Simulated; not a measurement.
# How long does PBE0 take for MgAlBH4O?

MgAlBH4O has 8 atoms, and is taken here as neutral and with spin multiplicity 1. A geometry optimisation at the PBE0-D4/def2-TZVP level (155 basis functions) needed 2.6 min, on 2 threads of an AMD EPYC 9R45 (Zen 5). Every run below took under five minutes.

Neighbour distances at the start include: Al–O 1.78 Å, Mg–O 1.79 Å, Mg–B 2.24 Å, Al–H 1.65 Å. Geometry optimisation, computed with an electronic-structure code. Settings: def2-TZVP (155 functions). PBE0-D4 took 2.6 min on 2 threads of an AMD EPYC 9R45 (Zen 5). Result: energy −544.71493 hartree, dipole 1.59 D.

Neighbour distances at the start include: Al–O 1.67 Å, Mg–O 1.80 Å, Mg–B 2.27 Å, Al–H 1.52 to 1.59 Å. Geometry optimisation, run with an electronic-structure code. Settings: def2-SVP (84 functions). PBE-D4 took 15 s on 2 threads of an AMD EPYC 9R45 (Zen 5). Result: energy −544.24379 hartree, dipole 9.83 D.

The PBE0-D4/def2-TZVP run was launched with `dft run in.yaml --threads 2 --pin off --events-out ev --progress --plain --max-ram 4352MiB`.

Times are wall-clock times, each measured once on a shared host, where other jobs can slow it. The times of the program are those of a development build of December 2026. Unless noted, its times include a search for a lower state from other starts. Results belong to these settings; their convergence is not shown here.
